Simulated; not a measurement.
# Timings for Sr8Zr7O24: PBEsol and HSE06

The system is a supercell of composition Sr8Zr7O24 with a charge of −4 per cell. A run at the HSE06 level (39 atoms, 1×1×1 shifted k mesh) finished in 6.1 s, on one NVIDIA GB200 GPU and 8 threads of an Arm Neoverse V2. Every run below took under ten seconds.

Cell: 39 atoms, edges of 8.260 Å, angles of 90°, 14.45 Å³ per atom. Single point with forces, populations and analysis of states, run with an electronic-structure code. Settings: plane waves to 420 eV with PAW; a 1×1×1 shifted k mesh; no spin polarisation; symmetry off. HSE06 took 6.1 s on one NVIDIA GB200 GPU and 8 threads of an Arm Neoverse V2. Result: gap 5.28 eV, largest force 0.326 eV/Å.

Starting cell: 39 atoms, edges of 8.260 Å, angles of 90°, 14.45 Å³ per atom. Its atoms' positions may differ from those above. Relaxation of the atoms, computed with an electronic-structure code. Further output: populations. Settings: plane waves to 420 eV with PAW; a 1×1×1 shifted k mesh; no spin polarisation; symmetry off. PBEsol took 7.5 s on one NVIDIA GB200 GPU and 8 threads of an Arm Neoverse V2. Result: gap 3.60 eV.

The HSE06 run was launched with `dft run in.yaml --threads 8 --pin off --max-ram 118750MiB --runs-dir r --events-out ev --progress --plain --backend cuda --devices 0, --max-vram 170GiB`.

Each time is the wall time of a single run on a host shared with other jobs, which makes it rough. Other jobs may have used the GPU too. The program was a development build of December 2026, and later builds may differ in speed. Gaps lie between the cell's highest filled and lowest empty level on the k mesh. The 1×1×1 mesh is coarse, and a denser one would cost more. The results hold for the settings shown, and need not be converged.
